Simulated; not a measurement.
SiH3SO at 6 levels of theory: results, times and hardware

SiH3SO has 6 atoms, and is taken here with a charge of +1 and with spin multiplicity 1. A run at the CCSD(T)/def2-TZVPP level (157 basis functions) took 18 s, on 2 threads of an Arm Neoverse V2. Every run below took under a minute.

Neighbour distances include: Si–S 2.45 Å, S–O 1.69 Å, Si–O 2.01 Å, S–H 1.35 Å. Single points, run with an electronic-structure code. Settings: def2-TZVPP (157 functions). Each run used 2 threads of an Arm Neoverse V2.

Method     Energy (hartree)  Correlation energy (hartree)  HOMO–LUMO gap (eV)  Wall time  Notes
PBE-D4     −764.02171        –                             –                   1.6 s
r²SCAN-D4  −764.31554        –                             –                   3.5 s
B3LYP-D4   −764.45861        –                             –                   2.2 s
PBE0-D4    −764.07236        –                             4.62                2.0 s
ωB97M-V    −764.35057        –                             –                   6.5 s
CCSD(T)    −763.36399        −0.57592                      –                   18 s       11 frozen orbitals

With matching settings and hardware, r²SCAN-D4 took about 2.3 times as long as PBE-D4, ωB97M-V about 4.2 times and CCSD(T) about 11 times.

The CCSD(T) run was launched with:
    dft run in.yaml --threads 2 --pin off --events-out ev --progress --plain --max-ram 4352MiB

Times are wall-clock times, each measured once on a shared host, where other jobs can slow it. The times of the program are those of a development build of December 2026. Unless noted, its times include a search for a lower state from other starts. The results hold for the settings shown, and need not be converged.
